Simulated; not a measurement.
Hf2AuAl3: results and run times by method

The system is a crystal of composition Hf2AuAl3. A relaxation of cell and atoms at the r²SCAN level (6 atoms, 9×9×9 k mesh) took 4.2 min, on 1 thread of an Arm Neoverse V1. Every run below took under five minutes.

Starting cell: 6 atoms, space group R-3m, edges of 5.230 Å, angles of 60.8°, 17.17 Å³ per atom. Relaxations of cell and atoms, run with an electronic-structure code. Settings: no spin polarisation. Each run used 1 thread of an Arm Neoverse V1.

Method  Basis        k mesh    Relaxed volume (Å³/atom)  Gap (eV)  Wall time
PBE     PAW, 420 eV  12×12×12  17.55                     none      4.3 min
r²SCAN  PAW, 500 eV  9×9×9     17.24                     none      4.2 min

No cost ratio is given, since the runs differ in settings.

The r²SCAN run was launched with:
    dft run input.yaml --threads 1 --pin off --max-ram 2560MiB --backend cpu --events-out ev --progress --plain --runs-dir out

Times are wall-clock times, each measured once on a host shared with other jobs, which makes it rough. The times of the program are those of a development build of December 2026. The results hold for the settings shown, and need not be converged.
